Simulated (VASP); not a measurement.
# HfC (Fm-3m) in VASP: notebook

One crystal, HfC, is run at these levels: PBEsol, PBEsol+U; tasks: density of states, elastic constants.

All numbers are computed with VASP 6.6.1; they aren't measurements. Logs are shortened: lines on timing, memory, paths and dates and some standing lists are left out, and cuts for length are marked.

### Step 1. The crystal as given

The structure is cubic, space group Fm-3m (No. 225). The conventional cell has a = 4.650 Å, b = 4.650 Å, c = 4.650 Å, α = 90.00°, β = 90.00°, γ = 90.00°. Hf (site symmetry m-3m) has 6 C at 2.33 Å as nearest neighbours. C (site symmetry m-3m) has 6 Hf at 2.33 Å as nearest neighbours.

### Step 2. Density of states, PBEsol

Input file POSCAR:

```
HfC
1.0
    0.0000000000      2.3250000000      2.3250000000
    2.3250000000      0.0000000000      2.3250000000
    2.3250000000      2.3250000000      0.0000000000
Hf C
1 1
Direct
    0.5000000000      0.5000000000      0.5000000000
    0.0000000000      0.0000000000      0.0000000000
```

Input file INCAR.step1:

```
ALGO = Normal
EDIFF = 1E-6
ENCUT = 520
GGA = PS
ISIF = 2
ISMEAR = -1
LASPH = True
LCHARG = True
LMAXMIX = 4
LREAL = False
LWAVE = False
NBANDS = 14
NELM = 60
PREC = Accurate
SIGMA = 0.05
```

Input file KPOINTS.step1:

```
k-points
0
Gamma
  10 10 10
```

Input file INCAR.step2:

```
ALGO = Normal
EDIFF = 1E-6
ENCUT = 520
GGA = PS
ICHARG = 11
ISIF = 2
ISMEAR = -5
LASPH = True
LCHARG = False
LMAXMIX = 4
LORBIT = 10
LREAL = False
LWAVE = False
NBANDS = 14
NEDOS = 1001
NELM = 60
PREC = Accurate
SIGMA = 0.05
```

Input file KPOINTS.step2:

```
k-points
0
Gamma
  15 15 15
```

Potentials or basis: VASP PAW PBE potentials, release 64 (Hf_pv, C).

Launch:

```bash
$ cat potpaw_PBE.64/Hf_pv/POTCAR potpaw_PBE.64/C/POTCAR > POTCAR
$ cp INCAR.step1 INCAR
$ cp KPOINTS.step1 KPOINTS
$ mpirun -np 1 vasp_std > vasp.out
$ cp INCAR.step2 INCAR
$ cp KPOINTS.step2 KPOINTS
$ mpirun -np 1 vasp_std > vasp.out
```

OUTCAR:

```text
EDIFF = 1E-6
   ENCUT = 520
   GGA = PS
   ICHARG = 11
   ISIF = 2
   ISMEAR = -5
   LASPH = True
   LORBIT = 10
   LREAL = False
   NELM = 60
   PREC = Accurate

 ion  position               nearest neighbor table
   1  0.500  0.500  0.500-   2 2.33   2 2.33   2 2.33   2 2.33   2 2.33   2 2.33
   2  0.000  0.000  0.000-   1 2.33   1 2.33   1 2.33   1 2.33   1 2.33   1 2.33

  LATTYP: Found a face centered cubic cell.
 ALAT       =     4.6500000000

  Lattice vectors:

 A1 = (   0.0000000000,   2.3250000000,   2.3250000000)
 A2 = (   2.3250000000,   0.0000000000,   2.3250000000)
 A3 = (   2.3250000000,   2.3250000000,   0.0000000000)

Analysis of symmetry for initial positions (statically):
=====================================================================
 Subroutine PRICEL returns:
 Original cell was already a primitive cell.

 Routine SETGRP: Setting up the symmetry group for a
 face centered cubic supercell.

 Subroutine GETGRP returns: Found 48 space group operations
 (whereof 48 operations were pure point group operations)
 out of a pool of 48 trial point group operations.

The static configuration has the point symmetry O_h .

Analysis of symmetry for dynamics (positions and initial velocities):
=====================================================================
 Subroutine PRICEL returns:
 Original cell was already a primitive cell.

 Routine SETGRP: Setting up the symmetry group for a
 face centered cubic supercell.

 Subroutine GETGRP returns: Found 48 space group operations
 (whereof 48 operations were pure point group operations)
 out of a pool of 48 trial point group operations.

The dynamic configuration has the point symmetry O_h .

 Subroutine INISYM returns: Found 48 space group operations
 (whereof 48 operations are pure point group operations),
 and found     1 'primitive' translations

----------------------------------------------------------------------------------------

                                     Primitive cell

  volume of cell :      25.1362

  direct lattice vectors                    reciprocal lattice vectors
     0.000000000  2.325000000  2.325000000    -0.215053763  0.215053763  0.215053763
     2.325000000  0.000000000  2.325000000     0.215053763 -0.215053763  0.215053763
     2.325000000  2.325000000  0.000000000     0.215053763  0.215053763 -0.215053763

  length of vectors
     3.288046533  3.288046533  3.288046533     0.372484045  0.372484045  0.372484045

  position of ions in fractional coordinates (direct lattice)
     0.500000000  0.500000000  0.500000000
     0.000000000  0.000000000  0.000000000

  ion indices of the primitive-cell ions
   primitive index   ion index
                 1           1
                 2           2

----------------------------------------------------------------------------------------

 KPOINTS: k-points

Automatic generation of k-mesh.
 Grid dimensions read from file:
 generate k-points for:   15   15   15

 Generating k-lattice:

  Cartesian coordinates                     Fractional coordinates (reciprocal lattice)
    -0.014336918  0.014336918  0.014336918     0.066666667  0.000000000  0.000000000
     0.014336918 -0.014336918  0.014336918     0.000000000  0.066666667  0.000000000
     0.014336918  0.014336918 -0.014336918     0.000000000  0.000000000  0.066666667

  Length of vectors
     0.024832270  0.024832270  0.024832270

  Shift w.r.t. Gamma in fractional coordinates (k-lattice)
     0.000000000  0.000000000  0.000000000

 TETIRR: Found    484 inequivalent tetrahedra from    20250

 Subroutine IBZKPT returns following result:
 ===========================================

 Found    120 irreducible k-points:

 Following reciprocal coordinates:
            Coordinates               Weight
  0.000000  0.000000  0.000000      1.000000
  0.066667  0.000000  0.000000      8.000000
  0.133333  0.000000  0.000000      8.000000
  0.200000  0.000000  0.000000      8.000000
  0.266667  0.000000  0.000000      8.000000
  0.333333  0.000000  0.000000      8.000000
[... 16 lines left out ...]
  0.133333  0.133333  0.000000      6.000000
  0.200000  0.133333  0.000000     24.000000
 [... further k-points ...]
   k-points           NKPTS =    120   k-points in BZ     NKDIM =    120   number of bands    NBANDS=     14
   number of dos      NEDOS =   1001   number of ions     NIONS =      2
   total plane-waves  NPLWV =  13824
   dimension x,y,z NGX =    24 NGY =   24 NGZ =   24
   dimension x,y,z NGXF=    48 NGYF=   48 NGZF=   48
   ions per type =               1   1
   NGX,Y,Z   is equivalent  to a cutoff of  12.13, 12.13, 12.13 a.u.
   NGXF,Y,Z  is equivalent  to a cutoff of  24.27, 24.27, 24.27 a.u.
 SYSTEM =  unknown system
   PREC   = accura    normal or accurate (medium, high low for compatibility)
   ISTART =      0    job   : 0-new  1-cont  2-samecut
   ICHARG =     11    charge: 1-file 2-atom 10-const
   ISPIN  =      1    spin polarized calculation?
[... 73 lines left out ...]
     12       9.1697      0.00000
     13      12.6354      0.00000
     14      16.7510      0.00000

 k-point     2 :       0.0667    0.0000    0.0000
  band No.  band energies     occupation
      1     -23.7262      2.00000
      2     -23.6976      2.00000
      3     -23.6976      2.00000
      4      -6.3701      2.00000
      5       5.9935      1.04243
      6       6.2535      0.01012
      7       6.2535     -0.13673
      8       7.3983      0.00000
      9       7.3983      0.00000
     10       7.7057      0.00000
     11       9.7337      0.00000
     12       9.7337      0.00000
     13      12.8923      0.00000
     14      17.0691      0.00000

 k-point     3 :       0.1333    0.0000    0.0000
  band No.  band energies     occupation
      1     -23.8146      2.00000
      2     -23.7062      2.00000
      3     -23.7062      2.00000
      4      -6.0414      2.00000
      5       4.8478      2.00655
      6       5.3915      2.04195
      7       5.3915      2.10557
      8       7.7704      0.00000
      9       7.7704      0.00000
     10       8.1385      0.00000
     11      10.9096      0.00000
     12      10.9096      0.00000
     13      13.5459      0.00000
     14      17.9422      0.00000

 k-point     4 :       0.2000    0.0000    0.0000
  band No.  band energies     occupation
      1     -23.9419      2.00000
      2     -23.7188      2.00000
      3     -23.7188      2.00000
      4      -5.5265      2.00000
      5       3.6498      2.00000
      6       4.5813      2.00000
      7       4.5813      2.00000
      8       8.3079      0.00000
      9       8.3079      0.00000
     10       8.4795      0.00000
     11      12.2807      0.00000
     12      12.2807      0.00000
     13      14.3323      0.00000
     14      19.0807      0.00000

 k-point     5 :       0.2667    0.0000    0.0000
  band No.  band energies     occupation
      1     -24.0840      2.00000
      2     -23.7332      2.00000
      3     -23.7332      2.00000
      4      -4.8689      2.00000
      5       2.4809      2.00000
      6       3.9000      2.00000
      7       3.9000      2.00000
      8       8.8882      0.00000
      9       9.0003      0.00000
     10       9.0003      0.00000
     11      13.7012      0.00000
[... 276 lines left out ...]
 k-point    22 :      -0.0667    0.0667    0.0000
  band No.  band energies     occupation
      1     -23.7695      2.00000
      2     -23.7153      2.00000
      3     -23.6968      2.00000
      4      -6.1867      2.00000
      5       5.3036      2.07407
      6       5.6322      1.69675
      7       5.7518      1.44912
      8       7.3345      0.00000
      9       8.0487      0.00000
     10       8.0580      0.00000
     11       9.8260      0.00000
     12      10.8267      0.00000
     13      13.3133      0.00000
     14      17.5706      0.00000

 k-point    23 :       0.1333    0.1333    0.0000
  band No.  band energies     occupation
      1     -23.8064      2.00000
      2     -23.7337      2.00000
      3     -23.7337      2.00000
      4      -5.9205      2.00000
      5       4.0953      2.00000
      6       5.7361      1.92509
      7       5.7361      1.91183
      8       6.3959     -0.00068
      9       9.0785      0.00000
     10       9.0785      0.00000
     11       9.4386      0.00000
     12      11.3640      0.00000
     13      14.3529      0.00000
     14      18.3175      0.00000

 k-point    24 :       0.2000    0.1333    0.0000
  band No.  band energies     occupation
      1     -23.8885      2.00000
      2     -23.7529      2.00000
      3     -23.7457      2.00000
      4      -5.5748      2.00000
      5       3.3385      2.00000
      6       5.0966      2.00000
      7       5.3721      2.00000
      8       6.5318     -0.00337
      9       9.2666      0.00000
     10       9.5760      0.00000
     11      10.3382      0.00000
     12      12.0395      0.00000
     13      15.2743      0.00000
     14      19.2219      0.00000

 [... further k-points ...]
[... 5 lines left out ...]
  --------------------------------------------------------------------------------------
  -------------------------------------------------------------------------------------
  Total       -1.0952566     -1.0952566     -1.0952566      0.0000000      0.0000000      0.0000000
  in kB      -69.8116027    -69.8116027    -69.8116027      0.0000000      0.0000000      0.0000000
  external PRESSURE =     -69.8116027 kB  Pullay stress =       0.0000000 kB

 VOLUME and BASIS-vectors are now :
 -----------------------------------------------------------------------------
  energy-cutoff  :      520.00
  volume of cell :       25.14
      direct lattice vectors                 reciprocal lattice vectors
     0.000000000  2.325000000  2.325000000    -0.215053763  0.215053763  0.215053763
     2.325000000  0.000000000  2.325000000     0.215053763 -0.215053763  0.215053763
     2.325000000  2.325000000  0.000000000     0.215053763  0.215053763 -0.215053763

 POSITION                                       TOTAL-FORCE (eV/Angst)
 -----------------------------------------------------------------------------------
      2.32500      2.32500      2.32500        -0.000000     -0.000000     -0.000000
      0.00000      0.00000      0.00000         0.000000      0.000000      0.000000
 -----------------------------------------------------------------------------------
    total drift:                                0.000000     -0.000000      0.000000

  FREE ENERGIE OF THE ION-ELECTRON SYSTEM (eV)
  ---------------------------------------------------
  free  energy   TOTEN  =       -22.1798320166 eV

  energy  without entropy=      -22.1798320166  energy(sigma->0) =      -22.17983202

 total charge

# of ion       s       p       d       tot
------------------------------------------
    1        0.312   6.625   1.677   8.614
    2        0.867   1.499   0.000   2.367
--------------------------------------------------
tot          1.179   8.124   1.677  10.980
```

It took 38 s on 1 thread of Intel Xeon 8259CL, shared host; peak memory 0.17 GiB.

What came out:

* Valence electrons inside the program's atomic spheres: Hf 8.61; C 2.37

States per cell in windows of 0.5 eV (zero at the Fermi level; states under -8 eV left out):
```tsv
from (eV)	total	Hf1_d	C2_p	Hf1_p	Hf1_s	C2_s	C2_d
-8.0	0.00	0.00	0.00	0.00	0.00	0.00	0.00
-7.5	0.00	0.00	0.00	0.00	0.00	0.00	0.00
-7.0	0.00	0.00	0.00	0.00	0.00	0.00	0.00
-6.5	0.01	0.00	0.00	0.00	0.00	0.00	0.00
-6.0	0.09	0.02	0.02	0.00	0.01	0.00	0.00
-5.5	0.18	0.03	0.03	0.01	0.03	0.00	0.00
-5.0	0.36	0.07	0.07	0.02	0.05	0.01	0.00
-4.5	0.46	0.09	0.10	0.03	0.05	0.01	0.00
-4.0	0.40	0.07	0.09	0.04	0.03	0.01	0.00
-3.5	0.25	0.04	0.06	0.04	0.02	0.00	0.00
-3.0	1.70	0.45	0.42	0.25	0.01	0.01	0.00
-2.5	1.23	0.38	0.31	0.11	0.01	0.00	0.00
-2.0	0.62	0.19	0.16	0.05	0.00	0.00	0.00
-1.5	0.41	0.11	0.12	0.03	0.00	0.00	0.00
-1.0	0.25	0.06	0.08	0.02	0.00	0.00	0.00
-0.5	0.12	0.03	0.04	0.01	0.00	0.00	0.00
0.0	0.15	0.04	0.04	0.01	0.00	0.00	0.00
0.5	0.17	0.06	0.03	0.01	0.00	0.00	0.00
1.0	0.22	0.10	0.03	0.01	0.00	0.00	0.00
1.5	0.30	0.15	0.04	0.01	0.00	0.00	0.00
2.0	0.30	0.16	0.04	0.00	0.00	0.00	0.00
2.5	0.35	0.19	0.04	0.00	0.00	0.00	0.00
3.0	0.47	0.26	0.05	0.00	0.01	0.00	0.00
3.5	0.42	0.25	0.04	0.00	0.01	0.00	0.00
4.0	0.52	0.33	0.05	0.01	0.01	0.01	0.00
4.5	0.73	0.50	0.06	0.01	0.01	0.01	0.00
5.0	0.91	0.66	0.07	0.01	0.01	0.01	0.00
5.5	0.95	0.69	0.08	0.01	0.02	0.01	0.00
6.0	0.92	0.68	0.07	0.01	0.02	0.01	0.00
6.5	0.64	0.47	0.04	0.02	0.02	0.02	0.00
7.0	0.41	0.21	0.04	0.03	0.03	0.02	0.00
7.5	0.48	0.22	0.05	0.05	0.03	0.04	0.00
```

Caveat: the PAW data sets were made with another functional, which shifts forces and pressure a little; tetrahedron occupations give inexact forces and stress in metals. Spin-orbit coupling is left out, which matters for the levels of Hf.

### Step 3. Elastic constants, PBEsol

Input file INCAR:

```
SYSTEM = HfC
PREC = Accurate ; ENCUT = 600
EDIFF = 1E-8 ; ISMEAR = -1
SIGMA = 0.05 ; LREAL = .False.
LASPH = .True. ; NELM = 100
ALGO = Normal ; ISIF = 3
LWAVE = .False. ; LCHARG = .False.
GGA = PS ; NBANDS = 14
IBRION = 6 ; NFREE = 2
POTIM = 0.015 ; NSW = 1
```

Input file KPOINTS:

```
regular mesh
0
Gamma
  8 8 8
  0 0 0
```

POSCAR is that of step 2.

Potentials or basis: VASP PAW PBE potentials, release 64 (Hf_pv, C).

Launch:

```bash
$ cat potpaw_PBE.64/Hf_pv/POTCAR potpaw_PBE.64/C/POTCAR > POTCAR
$ mpirun -np 1 vasp_std > vasp.out
```

Run time: 13 min. Hardware: 1 thread of Intel Xeon 8259CL, shared host; peak memory 0.26 GiB.

The run converged. Its results:

```yaml
Elastic_constants_C11_C12_C44: 479, 99, 172 GPa
Voigt_bulk_modulus: 226 GPa
Highest_phonon_frequency_at_Γ_LO-TO_splitting_left_out: 449 cm⁻¹
```

Phonon frequencies in cm⁻¹ (negative: imaginary):
```csv
q point,frequencies
"(0.000, 0.000, 0.000)",0 0 0 449 449 449
```

Elastic tensor in Voigt notation (GPa, in the Cartesian axes of the cell as first typed):
```
479  99  99   0   0   0
 99 479  99   0   0   0
 99  99 479   0   0   0
  0   0   0 172   0   0
  0   0   0   0 172   0
  0   0   0   0   0 172
```

Clamped-ion elastic tensor (GPa):
```
479  99  99   0   0   0
 99 479  99   0   0   0
 99  99 479   0   0   0
  0   0   0 172   0   0
  0   0   0   0 172   0
  0   0   0   0   0 172
```

On the elastic constants: the cell is under a tension of 7.1 GPa (a pressure of −7.1 GPa), the mean of the first three numbers on the first "in kB" line of OUTCAR. That line isn't among those quoted here. By convention, VASP's IBRION = 6 tables give the curvature of the energy in logarithmic strain, while the moduli and stability follow from the slopes of stress against strain. In a stressed cell the two differ by the pressure in the nine constants of the upper-left block (C11, C12, …, C33). So 7.1 GPa was taken from those nine, and the others, such as C44, are unchanged. That makes C11 479 GPa in place of 487, and the Voigt bulk modulus 226 GPa in place of 233.

Caveat: the cell is under stress, which shifts elastic constants; the PAW data sets were made with another functional, which shifts forces and pressure a little.

### Step 4. Density of states, PBEsol+U

POSCAR is that of step 3.

Input file INCAR.step1:

```
SYSTEM = HfC
  PREC = Accurate
  ENCUT = 520
  EDIFF = 1E-6
  ISMEAR = -1
  SIGMA = 0.05
  LREAL = .False.
  LASPH = .True.
  NELM = 150
  ALGO = Normal
  ISIF = 2
  LWAVE = .False.
  LCHARG = .True.
  LMAXMIX = 4
  LDAU = .True.
  LDAUTYPE = 2
  LDAUL = 2 -1
  LDAUU = 2 0
  LDAUJ = 0 0
  LDAUPRINT = 1
  GGA = PS
  NBANDS = 14
```

Input file KPOINTS.step1:

```
regular mesh
0
Gamma
  10 10 10
  0 0 0
```

Input file INCAR.step2:

```
SYSTEM = HfC
  PREC = Accurate
  ENCUT = 520
  EDIFF = 1E-6
  ISMEAR = -5
  SIGMA = 0.05
  LREAL = .False.
  LASPH = .True.
  NELM = 150
  ALGO = Normal
  ISIF = 2
  LWAVE = .False.
  LCHARG = .False.
  LMAXMIX = 4
  LDAU = .True.
  LDAUTYPE = 2
  LDAUL = 2 -1
  LDAUU = 2 0
  LDAUJ = 0 0
  LDAUPRINT = 1
  GGA = PS
  LORBIT = 11
  NEDOS = 1001
  ICHARG = 11
```

Input file KPOINTS.step2:

```
regular mesh
0
Gamma
  15 15 15
  0 0 0
```

Launch:

```bash
$ cat potpaw_PBE.64/Hf_pv/POTCAR potpaw_PBE.64/C/POTCAR > POTCAR
$ cp INCAR.step1 INCAR
$ cp KPOINTS.step1 KPOINTS
$ mpirun -np 1 vasp_std > vasp.out
$ cp INCAR.step2 INCAR
$ cp KPOINTS.step2 KPOINTS
$ mpirun -np 1 vasp_std > vasp.out
```

Run time: 14 s. Hardware: 1 thread of Intel Xeon Platinum 8559C (Emerald Rapids), shared host; peak memory 0.16 GiB.

It converged, with:

* Valence electrons inside the program's atomic spheres: Hf 8.57; C 2.38

Levels at points of the mesh, in eV from the Fermi level:
| k point | band 5 | band 6 | band 7 | band 8 | band 9 | band 10 |
| --- | --- | --- | --- | --- | --- | --- |
| (0.00, 0.00, 0.00) | 0.94 | 0.94 | 0.94 | 1.58 | 1.58 | 1.58 |

States per cell in windows of 0.5 eV (zero at the Fermi level; states under -8 eV left out):
```csv
from (eV),total,Hf1_d,C2_p,Hf1_p,Hf1_s,C2_s,C2_d
-8.0,0.00,0.00,0.00,0.00,0.00,0.00,0.00
-7.5,0.00,0.00,0.00,0.00,0.00,0.00,0.00
-7.0,0.00,0.00,0.00,0.00,0.00,0.00,0.00
-6.5,0.01,0.00,0.00,0.00,0.00,0.00,0.00
-6.0,0.10,0.02,0.02,0.00,0.02,0.00,0.00
-5.5,0.19,0.03,0.04,0.01,0.03,0.00,0.00
-5.0,0.40,0.07,0.08,0.02,0.05,0.01,0.00
-4.5,0.41,0.07,0.09,0.03,0.04,0.01,0.00
-4.0,0.42,0.07,0.09,0.05,0.03,0.01,0.00
-3.5,0.24,0.04,0.06,0.04,0.01,0.00,0.00
-3.0,1.57,0.40,0.39,0.24,0.01,0.01,0.00
-2.5,1.23,0.36,0.33,0.11,0.01,0.00,0.00
-2.0,0.69,0.20,0.18,0.06,0.00,0.00,0.00
-1.5,0.38,0.10,0.11,0.03,0.00,0.00,0.00
-1.0,0.28,0.06,0.09,0.03,0.00,0.00,0.00
-0.5,0.12,0.02,0.04,0.01,0.00,0.00,0.00
0.0,0.13,0.03,0.04,0.01,0.00,0.00,0.00
0.5,0.14,0.05,0.03,0.01,0.00,0.00,0.00
1.0,0.21,0.09,0.03,0.01,0.00,0.00,0.00
1.5,0.25,0.12,0.03,0.01,0.00,0.00,0.00
2.0,0.31,0.16,0.04,0.00,0.00,0.00,0.00
2.5,0.33,0.17,0.04,0.00,0.00,0.00,0.00
3.0,0.44,0.23,0.05,0.00,0.01,0.00,0.00
3.5,0.38,0.22,0.04,0.00,0.01,0.00,0.00
4.0,0.51,0.31,0.05,0.01,0.01,0.01,0.00
4.5,0.56,0.37,0.05,0.01,0.01,0.01,0.00
5.0,0.79,0.55,0.06,0.01,0.01,0.01,0.00
5.5,1.08,0.77,0.09,0.01,0.02,0.01,0.00
6.0,0.73,0.53,0.06,0.01,0.02,0.01,0.00
6.5,0.89,0.67,0.05,0.01,0.03,0.01,0.00
7.0,0.44,0.28,0.03,0.03,0.03,0.01,0.00
7.5,0.37,0.18,0.03,0.04,0.02,0.02,0.00
```

Eigenvalues of the final occupation matrices:
| site | spin | trace | eigenvalues |
| --- | --- | --- | --- |
| site 1 d | 1 | 0.82 | 0.12 0.12 0.12 0.24 0.24 |
| site 1 d | 2 | 0.82 | 0.12 0.12 0.12 0.24 0.24 |

Caveat: the PAW data sets were made with another functional, which shifts forces and pressure a little; U without spin polarisation on a metal has little footing; the U is typed as a test and isn't derived for this compound; tetrahedron occupations give inexact forces and stress in metals. The run has no spin-orbit coupling, so splittings on Hf are missing.
